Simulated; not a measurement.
# The cost of calculations on LiAlGeSiH2

LiAlGeSiH2 has 6 atoms, and is taken here as neutral and with spin multiplicity 1. A run at the r²SCAN-D4/def2-SVP level (87 basis functions) needed 2.0 s, on 2 threads of an Arm Neoverse V1.

Neighbour distances include: Ge–Si 2.41 Å, Al–Ge 2.45 Å, Li–Ge 2.49 Å, Al–Si 2.47 Å. Single points, run with an electronic-structure code. Each run used 2 threads of an Arm Neoverse V1.

| Method | Basis | Energy (hartree) | Wall time | Notes |
| --- | --- | --- | --- | --- |
| r²SCAN-D4 | def2-SVP (87 functions) | −2617.11717 | 2.0 s | no search from other starts |
| HF | STO-3G (43 functions) | −2584.76736 | 0.54 s |  |

No ratio is drawn from the two times, since the runs differ in settings.

The r²SCAN-D4/def2-SVP run was launched with `dft run input.yaml --threads 2 --pin off --max-ram 4350MiB --events-out events.jsonl --progress --plain --runs-dir runs`.

Each time is the wall time of a single run on a host shared with other jobs, which makes it rough. The times of the program are those of a development build of December 2026. Unless noted, its times include a search for a lower state from other starts. Results belong to these settings; their convergence is not shown here.
